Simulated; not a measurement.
How long does r²SCAN take for Zr3TiSi4?

The system is a crystal of composition Zr3TiSi4. A relaxation of cell and atoms at the r²SCAN level (16 atoms, 6×6×6 k mesh) took 6.5 min, on 2 threads of a virtual AMD Turin (Zen 5). Every run below took under ten minutes.

Starting cell: 16 atoms, space group Cmc2_1, edges of 6.442, 6.442 and 6.878 Å, angles of 90°, 90° and 108.7°, 16.90 Å³ per atom. Relaxation of cell and atoms, computed with an electronic-structure code. Settings: plane waves to 500 eV with PAW; a 6×6×6 k mesh; no spin polarisation. r²SCAN took 6.5 min on 2 threads of a virtual AMD Turin (Zen 5). Result: relaxed volume 17.00 Å³/atom, no gap.

Starting cell: 16 atoms, space group Cmc2_1, edges of 6.401, 6.401 and 6.822 Å, angles of 90°, 90° and 108.6°, 16.56 Å³ per atom. Relaxation of cell and atoms, run with an electronic-structure code. Settings: plane waves to 420 eV with PAW; a 6×6×6 k mesh; no spin polarisation. PBEsol took 2.9 min on 2 threads of an Intel Xeon 6975P-C (Granite Rapids). Result: relaxed volume 16.66 Å³/atom, no gap.

The r²SCAN run was launched with:
    dft run input.yaml --threads 2 --pin off --max-ram 5120MiB --backend cpu --events-out ev --progress --plain --runs-dir out

Times are wall-clock times, each measured once on a host shared with other jobs, which makes it rough. The times of the program are those of a development build of December 2026. The results hold for the settings shown, and need not be converged.
